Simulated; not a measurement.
# Mg3H3: results and run times by method

Mg3H3 has 6 atoms, and is taken here with a charge of +1 and with spin multiplicity 1. A run at the CCSD(T)/def2-TZVPP level (138 basis functions) took 16 s, on 4 threads of an Arm Neoverse V2, building on an earlier run. Every run below took under a minute.

Neighbour distances: Mg–Mg 2.80 to 3.01 Å, Mg–H 1.72 to 1.91 Å. Single points, run with an electronic-structure code. Each run used 4 threads of an Arm Neoverse V2.
- PBE-D4 (def2-TZVP, 114 functions; no search from other starts; started from an earlier run): 0.60 s; energy −601.37749 hartree, HOMO–LUMO gap 1.58 eV
- r²SCAN-D4 (def2-TZVP, 114 functions; no search from other starts; started from an earlier run): 1.4 s; energy −601.66718 hartree, HOMO–LUMO gap 1.96 eV
- PBE0-D4 (def2-TZVP, 114 functions): 0.70 s; energy −601.43473 hartree, HOMO–LUMO gap 2.99 eV
- CCSD(T) (def2-TZVPP, 138 functions; 3 frozen orbitals; no search from other starts; started from an earlier run): 16 s; energy −600.97126 hartree, correlation energy −0.65919 hartree

No ratio to PBE-D4/def2-TZVP is drawn for r²SCAN-D4/def2-TZVP, PBE0-D4/def2-TZVP or CCSD(T)/def2-TZVPP, because of different settings or a start from an earlier run.

The CCSD(T)/def2-TZVPP run was launched with `dft run in.yaml --threads 4 --pin off --events-out ev --progress --plain --max-ram 3916MiB`.

Each time is the wall time of a single run on a host shared with other jobs, which makes it rough. The times of the program are those of a development build of December 2026. Unless noted, its times include a search for a lower state from other starts. The results hold for the settings shown, and need not be converged.
